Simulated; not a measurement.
# How long does CCSD(T) take for C3H7BrOSi?

C3H7BrOSi (SMILES BrC1CO[SiH2]C1) has 13 atoms, and is taken here as neutral and with spin multiplicity 1. A run at the CCSD(T)/def2-SVP level (141 basis functions) took 29 s, on 4 threads of an Arm Neoverse V1. Every run below took under a minute.

Neighbour distances include: C–Br 1.99 Å, Si–O 1.69 Å, Si–C 1.90 Å, C–O 1.41 Å. Single points, run with an electronic-structure code. Each run used 4 threads of an Arm Neoverse V1.

| Method | Basis | Energy (hartree) | Correlation energy (hartree) | Wall time | Notes |
| --- | --- | --- | --- | --- | --- |
| MP2 | def2-TZVPP (312 functions) | −3055.15534 | −1.14098 | 9.6 s | 18 frozen orbitals |
| CCSD(T) | def2-SVP (141 functions) | −3054.37592 | −1.00623 | 29 s | 18 frozen orbitals |

No cost ratio is given, since the runs differ in settings.

Another geometry was used too. Neighbour distances include: C–Br 1.96 Å, Si–O 1.64 Å, Si–C 1.91 Å, C–O 1.40 Å. Single point, run with an electronic-structure code. Settings: def2-SVP (141 functions); no search from other starts. r²SCAN-D4 took 1.8 s on 4 threads of an Arm Neoverse V1. Result: energy −3056.74252 hartree.

The CCSD(T)/def2-SVP run was launched with `dft run input.yaml --threads 4 --pin off --max-ram 7830MiB --events-out events.jsonl --progress --plain --runs-dir runs`.

Each time is the wall time of a single run on a shared host, where other jobs can slow it. The times of the program are those of a development build of December 2026. Unless noted, its times include a search for a lower state from other starts. Results belong to these settings; their convergence is not shown here.
